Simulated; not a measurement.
# C2H10AlNSi at 8 levels of theory: results, times and hardware

C2H10AlNSi (SMILES C[CH]([SiH3])[AlH][NH2]) has 15 atoms, and is taken here as neutral and with spin multiplicity 1. A run at the CCSD(T)/def2-TZVPP level (317 basis functions) took 15 min, on 4 threads of an Arm Neoverse V2.

Neighbour distances include: Si–C 1.87 Å, Al–N 1.77 Å, Al–C 1.96 Å, C–C 1.54 Å. Single points, run with an electronic-structure code. Hardware for each run: 4 threads of an Arm Neoverse V2.

| Method | Basis | Energy (hartree) | Correlation energy (hartree) | HOMO–LUMO gap (eV) | Dipole (D) | Wall time | Notes |
| --- | --- | --- | --- | --- | --- | --- | --- |
| PBE-D4 | def2-TZVPP (317 functions) | −668.53883 | – | 4.92 | 1.84 | 3.5 s | also forces |
| r²SCAN-D4 | def2-TZVPP (317 functions) | −668.87543 | – | 5.52 | 1.84 | 6.5 s | also forces |
| B3LYP-D4 | def2-TZVPP (317 functions) | −669.08512 | – | 6.59 | 1.74 | 7.0 s | also forces |
| PBE0-D4 | def2-TZVPP (317 functions) | −668.61388 | – | 7.00 | – | 4.1 s |  |
| ωB97X-V | def2-TZVPP (317 functions) | −668.88657 | – | 11.20 | – | 11 s |  |
| B2PLYP | def2-TZVPP (317 functions) | −668.64701 | – | – | – | 7.0 s | 13 frozen orbitals |
| MP2 | def2-QZVPP (611 functions) | −667.82474 | −0.83480 | – | – | 35 s | 13 frozen orbitals |
| CCSD(T) | def2-TZVPP (317 functions) | −667.84183 | −0.87498 | – | – | 15 min | 13 frozen orbitals |

At the same numerical settings on the same kind of machine, r²SCAN-D4/def2-TZVPP took about 1.9 times as long as PBE-D4/def2-TZVPP, and B3LYP-D4/def2-TZVPP about 2.0 times. No ratio to PBE-D4/def2-TZVPP is drawn for the other higher levels, since the runs differ in settings.

The CCSD(T)/def2-TZVPP run was launched with `dft run in.yaml --threads 4 --pin off --events-out ev --progress --plain --max-ram 10444MiB`.

Each time is the wall time of a single run on a shared host, where other jobs can slow it. The times of the program are those of a development build of December 2026. Unless noted, its times include a search for a lower state from other starts. Results belong to these settings; their convergence is not shown here.
